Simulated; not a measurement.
# GdYO2: results and run times by method

The system is a crystal of composition GdYO2. A run at the r²SCAN level (8 atoms, 12×12×4 k mesh) finished in 11 min, on 1 thread of an Intel Xeon Platinum 8375C (Ice Lake).

Cell: 8 atoms, space group P6_3/mmc, edges of 3.615, 3.615 and 13.095 Å, angles of 90°, 90° and 120°, 18.52 Å³ per atom. Single points with forces, stress, bands on a path, DOS, Bader charges, populations and fields on a grid, run with an electronic-structure code. Settings: a 12×12×4 k mesh; spin-polarised. Each run used 1 thread of an Intel Xeon Platinum 8375C (Ice Lake).
- PBE (plane waves to 420 eV with PAW; started from an earlier run): 3.0 min; no gap, pressure 0.0 GPa, largest force 0.000 eV/Å, net moment 14.16 μB
- PBEsol (plane waves to 420 eV with PAW): 3.5 min; no gap, pressure −4.0 GPa, largest force 0.022 eV/Å, net moment 14.15 μB
- r²SCAN (plane waves to 500 eV with PAW): 11 min; no gap, pressure −1.1 GPa, largest force 0.123 eV/Å, net moment 14.06 μB

No ratio to PBE is drawn for r²SCAN, since the runs differ in settings.

The r²SCAN run was launched with `dft run input.yaml --threads 1 --pin off --max-ram 2560MiB --backend cpu --events-out ev --progress --plain --runs-dir out`.

Each time is the wall time of a single run on a shared host, where other jobs can slow it. The program was a development build of December 2026, and later builds may differ in speed. With spin, its times can include a search for a lower state. Some runs may not have reached the lowest state. The results hold for the settings shown, and need not be converged.
